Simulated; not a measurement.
# Timings for GaSiH2OClF2: HF and r²SCAN

GaSiH2OClF2 (SMILES [F][GaH-]([F])[O+]=[SiH]Cl) has 8 atoms, and is taken here as neutral and with spin multiplicity 1. A run at the r²SCAN-D4/def2-SVP level (120 basis functions) finished in 3.3 s, on 2 threads of an Arm Neoverse V2. Every run below took under ten seconds.

Neighbour distances include: Ga–F 1.75 to 1.77 Å, Ga–O 2.08 Å, Si–Cl 1.95 Å, Si–O 1.53 Å. Single points, computed with an electronic-structure code. Each run used 2 threads of an Arm Neoverse V2.

| Method | Basis | Energy (hartree) | HOMO–LUMO gap (eV) | Wall time | Notes |
| --- | --- | --- | --- | --- | --- |
| r²SCAN-D4 | def2-SVP (120 functions) | −2949.93754 | 4.13 | 3.3 s | no search from other starts |
| HF | STO-3G (53 functions) | −2912.16844 | – | 0.38 s |  |

No ratio is drawn from the two times, since the runs differ in settings.

The r²SCAN-D4/def2-SVP run was launched with `dft run input.yaml --threads 2 --pin off --max-ram 4350MiB --events-out events.jsonl --progress --plain --runs-dir runs`.

Times are wall-clock times, each measured once on a host shared with other jobs, which makes it rough. The program was a development build of December 2026, and later builds may differ in speed. Unless noted, its times include a search for a lower state from other starts. The results hold for the settings shown, and need not be converged.
